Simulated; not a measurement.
V3Sb at 2 levels of theory: results, times and hardware

The system is a crystal of composition V3Sb. A relaxation of cell and atoms at the r²SCAN level (8 atoms, 8×8×8 k mesh) took 1.8 min, on 1 thread of an Intel Xeon Platinum 8488C (Sapphire Rapids).

Starting cell: 8 atoms, space group Pm-3n, edges of 4.910 Å, angles of 90°, 14.79 Å³ per atom. Relaxations of cell and atoms, run with an electronic-structure code. Settings: an 8×8×8 k mesh; no spin polarisation.

Method  Basis        Relaxed volume (Å³/atom)  Gap (eV)  Wall time  Hardware
PBE     PAW, 420 eV  14.99                     none      78 s       1 thread, Arm Neoverse V1
r²SCAN  PAW, 500 eV  14.75                     none      1.8 min    1 thread, Intel Xeon Platinum 8488C (Sapphire Rapids)

No cost ratio is given, since the runs differ in hardware and settings.

The r²SCAN run was launched with:
    dft run input.yaml --threads 1 --pin off --max-ram 2560MiB --backend cpu --events-out ev --progress --plain --runs-dir out

Each time is the wall time of a single run on a shared host, where other jobs can slow it. The times of the program are those of a development build of December 2026. The results hold for the settings shown, and need not be converged.
